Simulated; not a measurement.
# CH6Ge2Si: results and run times by method

CH6Ge2Si has 10 atoms, and is taken here as neutral and with spin multiplicity 1. A run at the r²SCAN-D4/def2-SVP level (126 basis functions) took 3.3 s, on 2 threads of an Arm Neoverse V1. Every run below took under ten seconds.

Neighbour distances include: Ge–Si 2.41 Å, Ge–C 1.97 Å, Si–C 1.94 Å, Ge–H 1.61 to 1.75 Å. Single points, computed with an electronic-structure code. Each one ran with 2 threads of an Arm Neoverse V1.

| Method | Basis | Energy (hartree) | Wall time | Notes |
| --- | --- | --- | --- | --- |
| r²SCAN-D4 | def2-SVP (126 functions) | −4484.43999 | 3.3 s | no search from other starts |
| HF | STO-3G (56 functions) | −4429.88925 | 0.40 s |  |

No ratio is drawn from the two times, since the runs differ in settings.

The r²SCAN-D4/def2-SVP run was launched with `dft run input.yaml --threads 2 --pin off --max-ram 4350MiB --events-out events.jsonl --progress --plain --runs-dir runs`.

Each time is the wall time of a single run on a host shared with other jobs, which makes it rough. The times of the program are those of a development build of December 2026. Unless noted, its times include a search for a lower state from other starts. The results hold for the settings shown, and need not be converged.
